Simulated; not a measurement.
# Timings for C2H9NOSn: PBE, CCSD(T) and more

C2H9NOSn (SMILES C[N](C)[SnH2][OH]) has 14 atoms, and is taken here as neutral and with spin multiplicity 1. A run at the CCSD(T)/def2-TZVPP level (300 basis functions) took 4.5 s, on one NVIDIA H100 GPU and 2 threads of an AMD EPYC 7R13 (Zen 3). Every run below took under ten seconds.

Neighbour distances include: Sn–O 1.97 Å, Sn–N 2.02 Å, C–N 1.44 Å, Sn–H 1.71 Å. Single points, computed with an electronic-structure code. Settings: core potential. Each one ran with one NVIDIA H100 GPU and 2 threads of an AMD EPYC 7R13 (Zen 3).

| Method | Basis | Energy (hartree) | Correlation energy (hartree) | HOMO–LUMO gap (eV) | Dipole (D) | Wall time | Notes |
| --- | --- | --- | --- | --- | --- | --- | --- |
| PBE-D4 | def2-TZVPP (300 functions) | −425.72190 | – | 3.91 | 1.76 | 1.8 s | also forces |
| r²SCAN-D4 | def2-TZVPP (300 functions) | −425.94430 | – | 4.54 | 1.82 | 2.4 s | also forces |
| B3LYP-D4 | def2-TZVPP (300 functions) | −426.07980 | – | 5.54 | 1.87 | 2.4 s | also forces |
| PBE0-D4 | def2-TZVPP (300 functions) | −425.74868 | – | 6.03 | – | 1.8 s |  |
| ωB97X-V | def2-TZVPP (300 functions) | −425.89985 | – | 10.18 | – | 2.2 s |  |
| B2PLYP | def2-TZVPP (300 functions) | −425.59985 | – | – | – | 2.2 s | 8 frozen orbitals |
| MP2 | def2-QZVPP (580 functions) | −425.14096 | −1.41728 | – | – | 3.3 s | 8 frozen orbitals |
| CCSD(T) | def2-TZVPP (300 functions) | −424.93230 | −1.22171 | – | – | 4.5 s | 8 frozen orbitals |

No ratio to PBE-D4/def2-TZVPP is drawn for the higher levels, because of different settings or a GPU on a shared host.

The CCSD(T)/def2-TZVPP run was launched with `dft run in.yaml --threads 2 --pin off --events-out ev --progress --plain --max-ram 31744MiB --backend cuda --devices 0, --max-vram 18GiB`.

Each time is the wall time of a single run on a host shared with other jobs, which makes it rough. Other jobs may have used the GPU too. The program was a development build of December 2026, and later builds may differ in speed. Unless noted, its times include a search for a lower state from other starts. The results hold for the settings shown, and need not be converged.
